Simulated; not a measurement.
# C3H12BNO at 2 levels of theory: results, times and hardware

C3H12BNO (SMILES CCOC[BH2-][NH3+]) has 18 atoms, and is taken here as neutral and with spin multiplicity 1. A run at the r²SCAN-D4/def2-SVP level (144 basis functions) finished in 1.4 s, on 4 threads of an Arm Neoverse V2.

Neighbour distances include: C–O 1.40 to 1.44 Å, C–C 1.52 Å, B–N 1.64 Å, B–C 1.64 Å. Single points, run with an electronic-structure code. Each one ran with 4 threads of an Arm Neoverse V2.
- r²SCAN-D4 (def2-SVP, 144 functions; no search from other starts): 1.4 s; energy −275.99788 hartree
- HF (STO-3G, 42 functions): 0.12 s; energy −271.18450 hartree

No ratio is drawn from the two times, since the runs differ in settings.

The r²SCAN-D4/def2-SVP run was launched with `dft run input.yaml --threads 4 --pin off --max-ram 7830MiB --events-out events.jsonl --progress --plain --runs-dir runs`.

Times are wall-clock times, each measured once on a shared host, where other jobs can slow it. The program was a development build of December 2026, and later builds may differ in speed. Unless noted, its times include a search for a lower state from other starts. The results hold for the settings shown, and need not be converged.
